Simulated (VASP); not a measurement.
# Sc4Rh4Si8: results and run times by method

The system is a disordered cell of composition Sc4Rh4Si8. A run at the r²SCAN level (16 atoms, 3×3×3 shifted k mesh) took 13 min in VASP, with 1 MPI rank on an AMD EPYC 9R45 (Zen 5).

Cell: 16 atoms, edges of 7.781, 5.652 and 6.609 Å, angles of 68.7°, 91.8° and 88.1°, 16.90 Å³ per atom. Single point with forces and stress, run with VASP 6.6.1. Settings: plane waves to 400 eV with PAW (Rh_pv, Sc_sv, Si); a 2×3×3 k mesh; no spin polarisation. PBEsol took 3.1 min with 1 MPI rank on an Intel Xeon (Emerald Rapids). Result: gap 0.01 eV, pressure 0.5 GPa, largest force 2.616 eV/Å.

The forces show that the atoms are well away from equilibrium.

Another structure of this composition: 16 atoms, edges of 6.184, 6.411 and 6.748 Å, angles of 110.1°, 94.7° and 86°, 15.64 Å³ per atom. Single point with forces and stress, run with VASP 6.6.1. Settings: plane waves to 440 eV with PAW (Rh_pv, Sc_sv, Si); a 3×3×3 shifted k mesh; no spin polarisation. r²SCAN took 13 min with 1 MPI rank on an AMD EPYC 9R45 (Zen 5). Result: no gap, pressure 21.0 GPa, largest force 4.216 eV/Å.

The forces show that the atoms are well away from equilibrium. The time of r²SCAN includes a first step with PBE, which took 3.9 min.

Each step of the r²SCAN run was launched with `mpirun -np 1 vasp_std > vasp.out`.

Times are wall-clock times, each measured once on a shared host, where other jobs can slow it. Gaps lie between the cell's highest filled and lowest empty level on the k mesh. Results belong to these settings; their convergence is not shown here.
